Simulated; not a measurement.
GeSi2H4: results and run times by method

GeSi2H4 has 7 atoms, and is taken here as neutral and with spin multiplicity 1. A run at the CCSD(T)/def2-TZVPP level (188 basis functions) took 56 s, on 2 threads of an Arm Neoverse V2.

Neighbour distances: Ge–Si 2.55 to 2.67 Å, Si–Si 2.21 Å, Ge–H 1.53 to 1.55 Å, Si–H 1.68 Å. Single points, computed with an electronic-structure code. Settings: def2-TZVPP (188 functions). Each one ran with 2 threads of an Arm Neoverse V2.

Method     Energy (hartree)  Correlation energy (hartree)  HOMO–LUMO gap (eV)  Wall time  Notes
PBE-D4     −2657.72236       –                             –                   2.6 s
r²SCAN-D4  −2658.26203       –                             –                   6.0 s
B3LYP-D4   −2658.42437       –                             –                   3.6 s
PBE0-D4    −2657.82627       –                             3.99                3.7 s
ωB97M-V    −2658.16007       –                             –                   13 s
CCSD(T)    −2656.02908       −0.55595                      –                   56 s       19 frozen orbitals

At the same numerical settings on the same kind of machine, r²SCAN-D4 took about 2.3 times as long as PBE-D4, ωB97M-V about 4.8 times and CCSD(T) about 22 times.

The CCSD(T) run was launched with:
    dft run in.yaml --threads 2 --pin off --events-out ev --progress --plain --max-ram 4352MiB

Each time is the wall time of a single run on a host shared with other jobs, which makes it rough. The program was a development build of December 2026, and later builds may differ in speed. Unless noted, its times include a search for a lower state from other starts. The results hold for the settings shown, and need not be converged.
